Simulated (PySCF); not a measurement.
# What PBE and CCSD(T) cost for SbNH3Cl3

SbNH3Cl3 has 8 atoms, and is taken here as neutral and with spin multiplicity 1. A run at the CCSD(T)/def2-SVP level (109 basis functions) finished in 2.0 min in PySCF, on 2 threads of an Arm Neoverse V1. Every run below took under five minutes.

Neighbour distances: Sb–Cl 2.33 Å, Sb–N 2.23 Å, N–H 1.02 to 1.11 Å. No bond of normal length joins SbNH3Cl2 and Cl, which come within 1.76 Å. The geometry comes from a search for a transition state. Single points, computed with PySCF 2.14.0. Settings: density fitting; core potential. Each one ran with 2 threads of an Arm Neoverse V1.

| Method | Basis | Energy (hartree) | Correlation energy (hartree) | HOMO–LUMO gap (eV) | Dipole (D) | Wall time | Notes |
| --- | --- | --- | --- | --- | --- | --- | --- |
| PBE-D4 | def2-TZVPP (249 functions) | −1676.94562 | – | 2.37 | 7.58 | 39 s |  |
| SVWN5 | def2-TZVPP (249 functions) | −1672.31556 | – | 2.29 | 7.58 | 31 s |  |
| r²SCAN-D4 | def2-TZVPP (249 functions) | −1677.54020 | – | 2.78 | 7.87 | 75 s |  |
| B3LYP-D4 | def2-TZVPP (249 functions) | −1677.70549 | – | 3.87 | 7.99 | 31 s |  |
| PBE0-D4 | def2-TZVPP (249 functions) | −1677.05787 | – | 4.39 | 7.98 | 31 s |  |
| ωB97M-V | def2-TZVPP (249 functions) | −1677.42623 | – | 8.52 | 8.12 | 2.1 min |  |
| PBE-QIDH | def2-TZVPP (249 functions) | −1676.58538 | – | – | – | 35 s | 20 frozen orbitals |
| MP2 | def2-TZVPP (249 functions) | −1675.23257 | −1.15790 | – | – | 12 s | 20 frozen orbitals |
| CCSD(T) | def2-SVP (109 functions) | −1674.28652 | −0.77739 | – | – | 2.0 min | 20 frozen orbitals |

At the same numerical settings on the same kind of machine, PBE0-D4/def2-TZVPP took about 0.78 times as long as PBE-D4/def2-TZVPP, PBE-QIDH/def2-TZVPP about 0.88 times and MP2/def2-TZVPP about 0.30 times. A ratio under one can come from fewer iterations or a quieter host. No ratio to PBE-D4/def2-TZVPP is drawn for ωB97M-V/def2-TZVPP or CCSD(T)/def2-SVP, because of different settings or possibly different loads on the hosts.

The CCSD(T)/def2-SVP run was launched with `python input.py`.

Each time is the wall time of a single run on a host shared with other jobs, which makes it rough. Results belong to these settings; their convergence is not shown here.
